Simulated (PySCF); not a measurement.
What CAM-B3LYP and PBE0 cost for C4H13GaP2

C4H13GaP2 (SMILES C=CC[P+](C)(P)[GaH3-]) has 20 atoms, and is taken here as neutral and with spin multiplicity 1. An NMR calculation at the PBE0/pcSseg-1 level (222 basis functions) finished in 49 s in PySCF, on 1 thread of an Arm Neoverse V2. Every run below took under five minutes.

Neighbour distances include: Ga–P 2.46 Å, P–P 2.20 Å, C–P 1.83 to 1.85 Å, C–C 1.33 to 1.49 Å. NMR calculations, computed with PySCF 2.14.0 (with in-house routines). Settings: pcSseg-1 (222 functions); density fitting. Each run used 1 thread of an Arm Neoverse V2.

Method     Mean C shielding (ppm)  Mean H shielding (ppm)  HOMO–LUMO gap (eV)  Wall time  Notes
CAM-B3LYP  101.2                   28.10                   9.21                64 s
PBE0       104.2                   27.91                   7.04                49 s       continuum solvent, chloroform

No cost ratio is given, since the runs differ in settings.

Each time is the wall time of a single run on a shared host, where other jobs can slow it. The results hold for the settings shown, and need not be converged.
